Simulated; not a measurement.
# How long does CCSD(T) take for C5H5FO2S?

C5H5FO2S (SMILES O=C(O)C1=CSCC1F) has 14 atoms, and is taken here as neutral and with spin multiplicity 1. A run at the CCSD(T)/def2-SVP level (155 basis functions) finished in 66 s, on 4 threads of an Arm Neoverse V1.

Neighbour distances include: C–S 1.73 to 1.84 Å, C–F 1.39 Å, C–O 1.21 to 1.35 Å, C–C 1.36 to 1.53 Å. Single points, computed with an electronic-structure code. Hardware for each run: 4 threads of an Arm Neoverse V1.

| Method | Basis | Energy (hartree) | Correlation energy (hartree) | Wall time | Notes |
| --- | --- | --- | --- | --- | --- |
| MP2 | def2-TZVPP (360 functions) | −840.81795 | −1.67830 | 15 s | 13 frozen orbitals |
| CCSD(T) | def2-SVP (155 functions) | −839.90239 | −1.42628 | 66 s | 13 frozen orbitals |

No cost ratio is given, since the runs differ in settings.

Another geometry was used too. Neighbour distances include: C–S 1.72 to 1.83 Å, C–F 1.39 Å, C–O 1.21 to 1.35 Å, C–C 1.34 to 1.53 Å. Single point, computed with an electronic-structure code. Settings: def2-SVP (155 functions); no search from other starts. r²SCAN-D4 took 2.6 s on 4 threads of an Arm Neoverse V1. Result: energy −841.32213 hartree.

The CCSD(T)/def2-SVP run was launched with `dft run input.yaml --threads 4 --pin off --max-ram 7830MiB --events-out events.jsonl --progress --plain --runs-dir runs`.

Times are wall-clock times, each measured once on a host shared with other jobs, which makes it rough. The program was a development build of December 2026, and later builds may differ in speed. Unless noted, its times include a search for a lower state from other starts. The results hold for the settings shown, and need not be converged.
